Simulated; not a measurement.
Timings for C6H6ClNO: HF and r²SCAN

C6H6ClNO (SMILES COc1cnccc1Cl) has 15 atoms, and is taken here as neutral and with spin multiplicity 1. A run at the r²SCAN-D4/def2-SVP level (160 basis functions) finished in 6.0 s, on 2 threads of an Arm Neoverse V1. Every run below took under ten seconds.

Neighbour distances include: C–Cl 1.72 Å, C–O 1.35 to 1.41 Å, C–N 1.32 Å, C–C 1.38 to 1.40 Å. Single points, computed with an electronic-structure code. Each run used 2 threads of an Arm Neoverse V1.

Method     Basis                     Energy (hartree)  HOMO–LUMO gap (eV)  Wall time  Notes
r²SCAN-D4  def2-SVP (160 functions)  −821.76349        4.46                6.0 s      no search from other starts
HF         STO-3G (55 functions)     −810.05081        –                   0.51 s

No cost ratio is given, since the runs differ in settings.

The r²SCAN-D4/def2-SVP run was launched with:
    dft run input.yaml --threads 2 --pin off --max-ram 5220MiB --events-out events.jsonl --progress --plain --runs-dir runs

Each time is the wall time of a single run on a host shared with other jobs, which makes it rough. The program was a development build of December 2026, and later builds may differ in speed. Unless noted, its times include a search for a lower state from other starts. The results hold for the settings shown, and need not be converged.
